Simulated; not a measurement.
# How long does CCSD(T) take for CH8Si3?

CH8Si3 (SMILES [SiH3]C1[SiH2][SiH2]1) has 12 atoms, and is taken here as neutral and with spin multiplicity 1. A run at the CCSD(T)/def2-SVP level (108 basis functions) finished in 6.0 s, on 2 threads of an Arm Neoverse V2. Every run below took under a minute.

Neighbour distances: Si–Si 2.25 Å, Si–C 1.86 to 1.91 Å, Si–H 1.49 to 1.50 Å, C–H 1.10 Å. Single points, computed with an electronic-structure code. Hardware for each run: 2 threads of an Arm Neoverse V2.

| Method | Basis | Energy (hartree) | Correlation energy (hartree) | HOMO–LUMO gap (eV) | Dipole (D) | Wall time | Notes |
| --- | --- | --- | --- | --- | --- | --- | --- |
| PBE0 | def2-TZVPD (238 functions) | −910.97661 | – | 6.37 | 0.85 | 10 s | also forces |
| MP2 | def2-TZVPP (269 functions) | −909.87308 | −0.54706 | – | – | 7.2 s | 16 frozen orbitals |
| CCSD(T) | def2-SVP (108 functions) | −909.49941 | −0.52463 | – | – | 6.0 s | 16 frozen orbitals |

No ratio to PBE0/def2-TZVPD is drawn for MP2/def2-TZVPP or CCSD(T)/def2-SVP, since the runs differ in settings.

Another geometry was used too. Neighbour distances: Si–Si 2.28 Å, Si–C 1.88 to 1.94 Å, Si–H 1.46 to 1.47 Å, C–H 1.09 Å. Single point, computed with an electronic-structure code. Settings: def2-SVP (108 functions); no search from other starts. r²SCAN-D4 took 2.0 s on 2 threads of an Arm Neoverse V2. Result: energy −910.94256 hartree.

The CCSD(T)/def2-SVP run was launched with `dft run input.yaml --threads 2 --pin off --max-ram 4350MiB --events-out events.jsonl --progress --plain --runs-dir runs`.

Each time is the wall time of a single run on a host shared with other jobs, which makes it rough. The times of the program are those of a development build of December 2026. Unless noted, its times include a search for a lower state from other starts. Results belong to these settings; their convergence is not shown here.
